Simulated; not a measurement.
# Timings for CuPO4: PBEsol and r²SCAN

The system is a crystal of composition CuPO4. A relaxation of cell and atoms at the r²SCAN+rVV10 level (6 atoms, 10×10×6 k mesh) finished in 4.1 min, on 2 threads of an Arm Neoverse V1. Every run below took under five minutes.

Starting cell: 6 atoms, space group C2/m, edges of 5.523, 5.523 and 5.551 Å, angles of 122.7°, 122.7° and 26.9°, 10.62 Å³ per atom. Relaxation of cell and atoms, computed with an electronic-structure code. Settings: plane waves to 500 eV with PAW; a 10×10×6 k mesh; no spin polarisation. r²SCAN+rVV10 took 4.1 min on 2 threads of an Arm Neoverse V1. Result: relaxed volume 9.38 Å³/atom, gap 0.73 eV.

Starting cell: 6 atoms, space group P1, edges of 5.494, 5.468 and 5.511 Å, angles of 121.6°, 121.7° and 26.9°, 10.51 Å³ per atom. Relaxation of cell and atoms, computed with an electronic-structure code. Settings: plane waves to 420 eV with PAW; an 8×8×4 k mesh; no spin polarisation. PBEsol took 3.3 min on 2 threads of an Arm Neoverse V1. Result: relaxed volume 10.58 Å³/atom, gap 0.65 eV.

The r²SCAN+rVV10 run was launched with `dft run input.yaml --threads 2 --pin off --max-ram 2211MiB --backend cpu --events-out ev --progress --plain --runs-dir out`.

Each time is the wall time of a single run on a host shared with other jobs, which makes it rough. The times of the program are those of a development build of December 2026. Gaps are read on the k mesh, which can miss the band edges. The results hold for the settings shown, and need not be converged.
